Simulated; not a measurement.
The cost of calculations on W24NS48

The system is a supercell of composition W24NS48. A run at the HSE06 level (73 atoms, 1×1×1 shifted k mesh) finished in 67 s, on one NVIDIA H100 GPU and 4 threads of an AMD EPYC 7R13 (Zen 3), building on an earlier run. Every run below took under five minutes.

Cell: 73 atoms, edges of 10.833, 10.833 and 12.165 Å, angles of 90°, 90° and 120°, 16.93 Å³ per atom. Single points with forces, run with an electronic-structure code. Settings: spin-polarised; total moment held. Each one ran with one NVIDIA H100 GPU and 4 threads of an AMD EPYC 7R13 (Zen 3).

Method  Basis                         k mesh         Gap (eV)  Largest force (eV/Å)  Net moment (μB)  Wall time  Notes
PBE     PAW (an earlier set), 420 eV  1×1×1 shifted  0.40      0.011                 1.00             6.1 s      started from an earlier run
r²SCAN  PAW (an earlier set), 500 eV  2×2×2 shifted  0.54      0.445                 1.00             26 s
HSE06   PAW (an earlier set), 420 eV  1×1×1 shifted  1.37      0.577                 1.00             67 s       started from an earlier run; also populations, field gradients and analysis of states

No ratio to PBE is drawn for r²SCAN or HSE06, since the runs differ in settings. The gap is 0.97 eV wider with HSE06 than with PBE.

Each time is the wall time of a single run on a shared host, where other jobs can slow it. Other jobs may have used the GPU too. The program was a development build of December 2026, and later builds may differ in speed. With spin, its times can include a search for a lower state. Gaps lie between the cell's highest filled and lowest empty level on the k mesh. The results hold for the settings shown, and need not be converged.
